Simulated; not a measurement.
# C3H7Zn: results and run times by method

C3H7Zn has 11 atoms, and is taken here with a charge of +1 and with spin multiplicity 1. A run at the CCSD(T)/def2-SVP level (108 basis functions) took 15 s, on 2 threads of an Intel Xeon at 2.7 GHz. Every run below took under a minute.

Neighbour distances: Zn–C 2.10 Å, C–C 1.50 Å, C–H 1.11 to 1.12 Å. Single points, run with an electronic-structure code. Each run used 2 threads of an Intel Xeon at 2.7 GHz.

| Method | Basis | Energy (hartree) | Correlation energy (hartree) | Wall time | Notes |
| --- | --- | --- | --- | --- | --- |
| MP2 | def2-TZVPP (255 functions) | −1896.59134 | −1.34697 | 8.1 s | 8 frozen orbitals |
| CCSD(T) | def2-SVP (108 functions) | −1895.71225 | −0.83720 | 15 s | 8 frozen orbitals |

No ratio is drawn from the two times, since the runs differ in settings.

Another geometry was used too. Neighbour distances: Zn–C 2.17 Å, C–C 1.48 Å, C–H 1.09 to 1.10 Å. Single point, computed with an electronic-structure code. Settings: def2-SVP (108 functions); no search from other starts. r²SCAN-D4 took 1.9 s on 2 threads of an Intel Xeon at 2.7 GHz. Result: energy −1897.19721 hartree.

The CCSD(T)/def2-SVP run was launched with `dft run input.yaml --threads 2 --pin off --max-ram 4350MiB --events-out events.jsonl --progress --plain --runs-dir runs`.

Each time is the wall time of a single run on a shared host, where other jobs can slow it. The program was a development build of December 2026, and later builds may differ in speed. Unless noted, its times include a search for a lower state from other starts. Results belong to these settings; their convergence is not shown here.
